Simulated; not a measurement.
C4H10AlNO: results and run times by method

C4H10AlNO (SMILES C=[CH][Al]([NH]C)[O]C) has 17 atoms, and is taken here as neutral and with spin multiplicity 1. A run at the CCSD(T)/def2-SVP level (152 basis functions) needed 36 s, on 4 threads of an Arm Neoverse V1.

Neighbour distances include: Al–O 1.70 Å, Al–N 1.78 Å, Al–C 1.94 Å, C–O 1.39 Å. Single points, run with an electronic-structure code. Each one ran with 4 threads of an Arm Neoverse V1.

Method   Basis                       Energy (hartree)  Correlation energy (hartree)  Wall time  Notes
MP2      def2-TZVPP (368 functions)  −529.89982        −1.19495                      9.9 s      11 frozen orbitals
CCSD(T)  def2-SVP (152 functions)    −529.35201        −1.06386                      36 s       11 frozen orbitals

No cost ratio is given, since the runs differ in settings.

Another geometry was used too. Neighbour distances include: Al–O 1.65 Å, Al–N 1.79 Å, Al–C 1.98 Å, C–O 1.39 Å. Single point, run with an electronic-structure code. Settings: def2-SVP (152 functions); no search from other starts. r²SCAN-D4 took 2.0 s on 4 threads of an Arm Neoverse V1. Result: energy −530.40457 hartree.

The CCSD(T)/def2-SVP run was launched with:
    dft run input.yaml --threads 4 --pin off --max-ram 7830MiB --events-out events.jsonl --progress --plain --runs-dir runs

Times are wall-clock times, each measured once on a host shared with other jobs, which makes it rough. The program was a development build of December 2026, and later builds may differ in speed. Unless noted, its times include a search for a lower state from other starts. The results hold for the settings shown, and need not be converged.
